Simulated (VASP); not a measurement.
# Ti11CrO24 at 2 levels of theory: results, times and hardware

The system is a supercell of composition Ti11CrO24 with a charge of −1 per cell. A run at the r²SCAN level (36 atoms, 3×3×2 k mesh) took 24 min in VASP, on one NVIDIA H100 GPU and 1 MPI rank on an AMD EPYC 7R13 (Zen 3).

Cell: 36 atoms, edges of 6.494, 6.494 and 8.872 Å, angles of 90°, 10.39 Å³ per atom. Single points with forces, stress and populations, run with VASP 6.6.1. Settings: plane waves to 520 eV with PAW (Cr_pv, O, Ti_sv); a 3×3×2 k mesh; spin-polarised. Hardware for each run: one NVIDIA H100 GPU and 1 MPI rank on an AMD EPYC 7R13 (Zen 3).
- PBE: 13 min; largest force 0.029 eV/Å, net moment 3.00 μB
- r²SCAN (also field gradients): 24 min; largest force 0.257 eV/Å, net moment 3.00 μB

No ratio is drawn from the two times, since the runs differ in settings. The time of r²SCAN includes a first step with PBE, which took 10 min. A busy host probably lengthened the runs of PBE and r²SCAN.

Each step of the r²SCAN run was launched with `mpirun -np 1 vasp_std > vasp.out`.

Each time is the wall time of a single run on a host shared with other jobs, which makes it rough. Other jobs may have used the GPU too. Results belong to these settings; their convergence is not shown here.
